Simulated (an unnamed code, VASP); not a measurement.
Timings for ZrSn3O8: PBE, HSE06 and more

The system is a crystal of composition ZrSn3O8. A run at the HSE06 level (12 atoms, 4×2×4 k mesh) finished in 43 s in the unnamed code, on one NVIDIA H100 GPU and 2 threads of an AMD EPYC 7R13 (Zen 3).

Cell: 12 atoms, space group Pmm2, edges of 3.516, 7.236 and 5.395 Å, angles of 90°, 11.44 Å³ per atom. Single points with forces, stress and bands on a path, run with the unnamed code. Settings: no spin polarisation. Each one ran with one NVIDIA H100 GPU and 2 threads of an AMD EPYC 7R13 (Zen 3).

Method  Basis        k mesh  Gap (eV)  Pressure (GPa)  Largest force (eV/Å)  Wall time  Notes
PBE     PAW, 420 eV  8×4×6   1.82      7.1             0.306                 5.2 s
r²SCAN  PAW, 500 eV  8×4×6   2.40      0.0             0.002                 11 s
HSE06   PAW, 420 eV  4×2×4   3.28      −2.2            0.165                 43 s       also fields on a grid
PBE0    PAW, 420 eV  4×2×4   4.00      −2.3            0.159                 53 s

No ratio to PBE is drawn for r²SCAN, HSE06 or PBE0, since the runs differ in settings.

Starting cell: 12 atoms, space group Pmm2, edges of 3.538, 7.346 and 5.488 Å, angles of 90°, 11.89 Å³ per atom. Relaxations of cell and atoms, run with the unnamed code. Settings: a 6×4×4 k mesh; no spin polarisation. Hardware for each run: one NVIDIA H100 GPU and 2 threads of an AMD EPYC 7R13 (Zen 3).

Method  Basis        Relaxed volume (Å³/atom)  Gap (eV)  Wall time
PBEsol  PAW, 420 eV  11.39                     1.68      21 s
r²SCAN  PAW, 500 eV  11.44                     2.40      24 s

No ratio is drawn from the two times, since the runs differ in settings.

Cell: 12 atoms, space group Pmm2, edges of 3.516, 7.236 and 5.395 Å, angles of 90°, 11.44 Å³ per atom. Single points with forces and stress, run with VASP 6.6.1. Settings: plane waves to 520 eV with PAW (O, Sn_d, Zr_sv); no spin polarisation. Hardware for each run: 4 MPI ranks on an Intel Xeon Platinum 8488C (Sapphire Rapids).

Method  k mesh  Gap (eV)  Pressure (GPa)  Largest force (eV/Å)  Notes
PBE     8×4×6   1.81      7.6             0.356
r²SCAN  8×4×6   2.42      1.0             0.079                 also fields on a grid
HSE06   4×2×4   3.27      −1.6            0.117                 PRECFOCK = Fast

The gap is 0.61 eV wider with r²SCAN than with PBE. r²SCAN and HSE06 include a first step with PBE.

Each step of the HSE06 (VASP) run was launched with:
    mpirun -np 4 vasp_std > vasp.out

Each time is the wall time of a single run on a host shared with other jobs, which makes it rough. Other jobs may have used the GPU too. The times of the unnamed code are those of a development build of December 2026. Gaps are read on the k mesh, which can miss the band edges. Results belong to these settings; their convergence is not shown here.
